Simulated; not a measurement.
# The cost of calculations on In3N2

In3N2 has 5 atoms, and is taken here with a charge of −1 and with spin multiplicity 3, which need not be its ground state. A run at the PBE0-D4/def2-TZVPD level (242 basis functions) needed 43 s, on 4 threads of an Arm Neoverse V1.

Neighbour distances: In–In 3.02 Å, In–N 2.48 Å, N–N 1.12 Å. Single points, run with an electronic-structure code. Settings: def2-TZVPD (242 functions); unrestricted; no search from other starts; core potential. Each one ran with 4 threads of an Arm Neoverse V1.

| Method | Energy (hartree) | Wall time | Notes |
| --- | --- | --- | --- |
| PBE-D4 | −679.94997 | 25 s | started from an earlier run |
| r²SCAN-D4 | −680.19619 | 60 s | started from an earlier run |
| PBE0-D4 | −679.91792 | 43 s |  |

No ratio to PBE-D4 is drawn for r²SCAN-D4 or PBE0-D4, because of different settings or a start from an earlier run. The highest filled level lies above zero in at least one run, where the extra charge is then held only by the finite basis.

The PBE0-D4 run was launched with `dft run in.yaml --threads 4 --pin off --events-out ev --progress --plain --max-ram 4787MiB`.

Times are wall-clock times, each measured once on a shared host, where other jobs can slow it. The times of the program are those of a development build of December 2026. Results belong to these settings; their convergence is not shown here.
